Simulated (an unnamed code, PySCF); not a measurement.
# C3H5B: results and run times by method

C3H5B (SMILES BCC#C) has 9 atoms, and is taken here as neutral and with spin multiplicity 1. A run at the CCSD(T)/def2-TZVPP level (194 basis functions) finished in 21 s in the unnamed code, on 2 threads of an Intel Xeon Platinum 8581C (Emerald Rapids).

Neighbour distances: C–C 1.20 to 1.45 Å, B–C 1.56 Å, C–H 1.06 to 1.10 Å, B–H 1.19 to 1.20 Å. Single points, computed with the unnamed code. Hardware for each run: 2 threads of an Intel Xeon Platinum 8581C (Emerald Rapids).

| Method | Basis | Energy (hartree) | Correlation energy (hartree) | HOMO–LUMO gap (eV) | Dipole (D) | Wall time | Notes |
| --- | --- | --- | --- | --- | --- | --- | --- |
| LDA | def2-TZVPP (194 functions) | −140.72402 | – | 3.57 | – | 0.65 s |  |
| revPBE-D4 | def2-TZVPP (194 functions) | −142.10400 | – | 3.74 | – | 1.0 s |  |
| B97M-V | def2-TZVPP (194 functions) | −142.14265 | – | 4.23 | – | 3.1 s |  |
| r²SCAN-D4 | def2-TZVPP (194 functions) | −142.03417 | – | 4.33 | 0.86 | 1.9 s | also forces |
| HSE06-D4 | def2-TZVPP (194 functions) | −141.93553 | – | 5.16 | – | 1.5 s |  |
| PBE0-D4 | def2-TZVPP (194 functions) | −141.94503 | – | 5.95 | – | 1.3 s |  |
| ωB97X-V | def2-TZVPP (194 functions) | −142.08747 | – | 10.57 | – | 3.5 s |  |
| B2PLYP | def2-TZVPP (194 functions) | −141.99651 | – | – | – | 2.4 s | 4 frozen orbitals |
| MP2 | def2-QZVPP (378 functions) | −141.77923 | −0.60757 | – | – | 10 s | 4 frozen orbitals |
| RPA@PBE | def2-TZVPP (194 functions) | −142.09549 | −0.96410 | – | – | 3.0 s | 4 frozen orbitals |
| CCSD(T) | def2-TZVPP (194 functions) | −141.79698 | −0.63161 | – | – | 21 s | 4 frozen orbitals |

On like hardware and at like settings, B2PLYP/def2-TZVPP took about 2.4 times as long as revPBE-D4/def2-TZVPP, RPA@PBE/def2-TZVPP about 3.0 times and CCSD(T)/def2-TZVPP about 21 times. No ratio to revPBE-D4/def2-TZVPP is drawn for r²SCAN-D4/def2-TZVPP or MP2/def2-QZVPP, since the runs differ in settings.

Another geometry was used too. Neighbour distances: C–C 1.21 to 1.45 Å, B–C 1.57 Å, C–H 1.07 to 1.11 Å, B–H 1.21 Å. NMR calculations, computed with PySCF 2.14.0 (with in-house routines). Settings: pcSseg-2 (214 functions); density fitting. Each run used 1 thread of an Arm Neoverse V1.

| Method | Mean C shielding (ppm) | Mean H shielding (ppm) | HOMO–LUMO gap (eV) |
| --- | --- | --- | --- |
| PBE | 117.4 | 26.55 | 3.67 |
| B3LYP | 118.3 | 26.98 | 5.44 |

The CCSD(T)/def2-TZVPP run was launched with `dft run in.yaml --threads 2 --pin off --events-out ev --progress --plain --max-ram 4352MiB`.

Times are wall-clock times, each measured once on a shared host, where other jobs can slow it. The unnamed code was a development build of December 2026, and later builds may differ in speed. Unless noted, its times include a search for a lower state from other starts. Results belong to these settings; their convergence is not shown here.
